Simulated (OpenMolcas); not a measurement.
# C3H8S at 2 levels of theory: results, times and hardware

C3H8S has 12 atoms, and is taken here with a charge of +1 and with spin multiplicity 2. A run at the PBE50/ANO-RCC-VDZP level (100 basis functions) needed 57 s in OpenMolcas, on 1 thread of an Arm Neoverse V1.

Neighbour distances: C–S 1.82 to 1.83 Å, C–C 1.52 Å, C–H 1.08 to 1.09 Å. Single points, run with OpenMolcas 26.06. Settings: unrestricted. Hardware for each run: 1 thread of an Arm Neoverse V1.

| Method | Basis | Energy (hartree) | Wall time | Notes |
| --- | --- | --- | --- | --- |
| KT3 | ANO-L-VDZP (100 functions) | −521.83410 | 55 s |  |
| PBE50 | ANO-RCC-VDZP (100 functions) | −517.97834 | 57 s | DKH2 |

No cost ratio is given, since the runs differ in settings.

The PBE50/ANO-RCC-VDZP run was launched with `pymolcas job.inp > job.log`.

Each time is the wall time of a single run on a shared host, where other jobs can slow it. Results belong to these settings; their convergence is not shown here.
